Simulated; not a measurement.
# How long does HSE06 take for Cs26Pb28Cl81?

The system is a supercell of composition Cs26Pb28Cl81 with a charge of +1 per cell. A run at the HSE06 level (135 atoms, 1×1×1 shifted k mesh) finished in 4.4 min, on one NVIDIA H100 GPU and 11 threads of an AMD EPYC 7R13 (Zen 3). Every run below took under five minutes.

Cell: 135 atoms, edges of 16.852 Å, angles of 90°, 35.45 Å³ per atom. Single point with forces, populations, fields on a grid and analysis of states, computed with an electronic-structure code. Settings: plane waves to 420 eV with PAW; a 1×1×1 shifted k mesh; no spin polarisation; symmetry off. HSE06 took 4.4 min on one NVIDIA H100 GPU and 11 threads of an AMD EPYC 7R13 (Zen 3). Result: gap 3.72 eV, largest force 0.091 eV/Å.

Starting cell: 135 atoms, edges of 16.852 Å, angles of 90°, 35.45 Å³ per atom. Its atoms' positions may differ from those above. Relaxation of the atoms, computed with an electronic-structure code. Further output: populations and fields on a grid. Settings: plane waves to 420 eV with PAW; a 1×1×1 shifted k mesh; no spin polarisation; symmetry off. PBEsol took 2.4 min on one NVIDIA H100 GPU and 11 threads of an AMD EPYC 7R13 (Zen 3). Result: gap 2.85 eV.

The HSE06 run was launched with `dft run in.yaml --threads 11 --pin off --max-ram 161500MiB --runs-dir r --events-out ev --progress --plain --backend cuda --devices 0, --max-vram 75GiB`.

Each time is the wall time of a single run on a shared host, where other jobs can slow it. Other jobs may have used the GPU too. The program was a development build of December 2026, and later builds may differ in speed. Gaps lie between the cell's highest filled and lowest empty level on the k mesh. Results belong to these settings; their convergence is not shown here.
